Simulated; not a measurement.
# C6Ge at 6 levels of theory: results, times and hardware

C6Ge has 7 atoms, and is taken here with a charge of +1 and with spin multiplicity 2. A run at the CCSD(T)/def2-SVP level (116 basis functions) needed 43 s, on 4 threads of an Arm Neoverse V1, building on an earlier run. Every run below took under a minute.

Neighbour distances: Ge–C 1.87 Å, C–C 1.25 to 1.50 Å. Single points, run with an electronic-structure code. Settings: unrestricted; no search from other starts; started from an earlier run. Each run used 4 threads of an Arm Neoverse V1.

| Method | Basis | Energy (hartree) | Correlation energy (hartree) | Wall time | Notes |
| --- | --- | --- | --- | --- | --- |
| PBE-D4 | def2-TZVP (234 functions) | −2304.49393 | – | 5.5 s | also forces |
| r²SCAN-D4 | def2-TZVP (234 functions) | −2304.93258 | – | 10 s |  |
| BHLYP-D4 | def2-TZVP (234 functions) | −2304.91302 | – | 20 s |  |
| PBE0-D4 | def2-TZVP (234 functions) | −2304.53240 | – | 11 s |  |
| B2PLYP | def2-TZVP (234 functions) | −2304.51110 | – | 12 s | 15 frozen orbitals |
| CCSD(T) | def2-SVP (116 functions) | −2302.47146 | −0.95651 | 43 s | 15 frozen orbitals |

No ratio to PBE-D4/def2-TZVP is drawn for the higher levels, since the runs differ in settings. ⟨S²⟩ of the unrestricted determinant reaches 1.10, against 0.75 for a pure spin state.

The CCSD(T)/def2-SVP run was launched with `dft run in.yaml --threads 4 --pin off --events-out ev --progress --plain --max-ram 4787MiB`.

Times are wall-clock times, each measured once on a shared host, where other jobs can slow it. The program was a development build of December 2026, and later builds may differ in speed. The results hold for the settings shown, and need not be converged.
